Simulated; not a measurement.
What r²SCAN and CCSD(T) cost for KAgSnAs

KAgSnAs has 4 atoms, and is taken here with a charge of +1 and with spin multiplicity 1. A run at the CCSD(T)/def2-SVP level (113 basis functions) needed 26 s, on 2 threads of an Arm Neoverse V2. Every run below took under a minute.

Neighbour distances: Ag–Sn 3.01 Å, Sn–As 2.45 Å, Ag–As 2.50 Å, K–As 3.24 Å. Single points, run with an electronic-structure code. Settings: core potential. Each one ran with 2 threads of an Arm Neoverse V2.

Method   Basis                       Energy (hartree)  Correlation energy (hartree)  HOMO–LUMO gap (eV)  Wall time  Notes
PBE0     def2-TZVPD (186 functions)  −3196.56193       –                             3.51                9.0 s      also forces
MP2      def2-TZVPP (187 functions)  −3194.14907       −1.40061                      –                   8.1 s      18 frozen orbitals
CCSD(T)  def2-SVP (113 functions)    −3193.08123       −0.72624                      –                   26 s       18 frozen orbitals

No ratio to PBE0/def2-TZVPD is drawn for MP2/def2-TZVPP or CCSD(T)/def2-SVP, since the runs differ in settings.

Another geometry was used too. Neighbour distances: Ag–Sn 3.10 Å, Sn–As 2.46 Å, Ag–As 2.46 Å, K–As 3.29 Å. Single point, computed with an electronic-structure code. Settings: def2-SVP (113 functions); no search from other starts; core potential. r²SCAN-D4 took 3.3 s on 2 threads of an Arm Neoverse V2. Result: energy −3196.69958 hartree.

The CCSD(T)/def2-SVP run was launched with:
    dft run input.yaml --threads 2 --pin off --max-ram 4350MiB --events-out events.jsonl --progress --plain --runs-dir runs

Times are wall-clock times, each measured once on a shared host, where other jobs can slow it. The program was a development build of December 2026, and later builds may differ in speed. Unless noted, its times include a search for a lower state from other starts. Results belong to these settings; their convergence is not shown here.
